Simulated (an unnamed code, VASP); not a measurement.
Timings for PdAuCu2: r²SCAN

The system is a crystal of composition PdAuCu2. A relaxation of cell and atoms at the r²SCAN level (4 atoms, 14×14×14 k mesh) needed 3.5 min in the unnamed code, on 1 thread of an AMD EPYC 7R43 (Zen 3).

Starting cell: 4 atoms, space group Fm-3m, edges of 4.322 Å, angles of 60°, 14.27 Å³ per atom. Relaxation of cell and atoms, computed with the unnamed code. Settings: plane waves to 500 eV with PAW; a 14×14×14 k mesh; no spin polarisation. r²SCAN took 3.5 min on 1 thread of an AMD EPYC 7R43 (Zen 3). Result: relaxed volume 13.79 Å³/atom, no gap.

The cell is the same as at the start above. Single point, run with VASP 6.6.1. Settings: plane waves to 600 eV with PAW (Au, Cu, Pd); a 6×6×6 k mesh; no spin polarisation; PBE, with 1 MPI rank on an AMD EPYC 7R13 (Zen 3). Result: no gap, pressure 0.1 GPa.

The r²SCAN run was launched with:
    dft run input.yaml --threads 1 --pin off --max-ram 2560MiB --backend cpu --events-out ev --progress --plain --runs-dir out

Each time is the wall time of a single run on a host shared with other jobs, which makes it rough. The times of the unnamed code are those of a development build of December 2026. Results belong to these settings; their convergence is not shown here.
